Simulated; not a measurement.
# What HF and r²SCAN cost for C3H5KZn

C3H5KZn has 10 atoms, and is taken here as neutral and with spin multiplicity 1. A run at the r²SCAN-D4/def2-SVP level (122 basis functions) took 3.9 s, on 2 threads of an Arm Neoverse V1. Every run below took under ten seconds.

Neighbour distances include: K–Zn 2.90 Å, Zn–C 2.40 Å, K–C 2.58 Å, C–C 1.34 to 1.50 Å. Single points, run with an electronic-structure code. Hardware for each run: 2 threads of an Arm Neoverse V1.

| Method | Basis | Energy (hartree) | Wall time | Notes |
| --- | --- | --- | --- | --- |
| r²SCAN-D4 | def2-SVP (122 functions) | −2496.03251 | 3.9 s | no search from other starts |
| HF | STO-3G (51 functions) | −2465.35291 | 1.7 s |  |

No ratio is drawn from the two times, since the runs differ in settings.

The r²SCAN-D4/def2-SVP run was launched with `dft run input.yaml --threads 2 --pin off --max-ram 4350MiB --events-out events.jsonl --progress --plain --runs-dir runs`.

Times are wall-clock times, each measured once on a shared host, where other jobs can slow it. The program was a development build of December 2026, and later builds may differ in speed. Unless noted, its times include a search for a lower state from other starts. The results hold for the settings shown, and need not be converged.
